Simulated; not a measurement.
# How long does CCSD(T) take for C2H2FK?

C2H2FK has 6 atoms, and is taken here as neutral and with spin multiplicity 1. A run at the CCSD(T)/def2-TZVPP level (154 basis functions) took 2.3 min, on 1 thread of an AMD EPYC (Zen 3). Every run below took under five minutes.

Neighbour distances include: K–F 2.18 Å, K–C 2.47 Å, C–F 1.47 Å, C–C 1.32 Å. Single points, computed with an electronic-structure code. Hardware for each run: 1 thread of an AMD EPYC (Zen 3).

| Method | Basis | Energy (hartree) | Wall time | Notes |
| --- | --- | --- | --- | --- |
| r²SCAN-D4 | def2-SVP (76 functions) | −776.78212 | 6.0 s | no search from other starts |
| HF | STO-3G (30 functions) | −766.98983 | 0.84 s |  |

No cost ratio is given, since the runs differ in settings.

Another geometry was used too. Neighbour distances include: K–F 2.38 Å, K–C 2.55 Å, C–F 1.52 Å, C–C 1.33 Å. Single point, run with an electronic-structure code. Settings: def2-TZVPP (154 functions). CCSD(T) (8 frozen orbitals) took 2.3 min on 1 thread of an AMD EPYC (Zen 3). Result: energy −776.30103 hartree, correlation energy −0.79277 hartree.

The CCSD(T)/def2-TZVPP run was launched with `dft run input.yaml --threads 1 --pin off --max-ram 2610MiB --events-out events.jsonl --progress --plain --runs-dir runs`.

Each time is the wall time of a single run on a host shared with other jobs, which makes it rough. The times of the program are those of a development build of December 2026. Unless noted, its times include a search for a lower state from other starts. The results hold for the settings shown, and need not be converged.
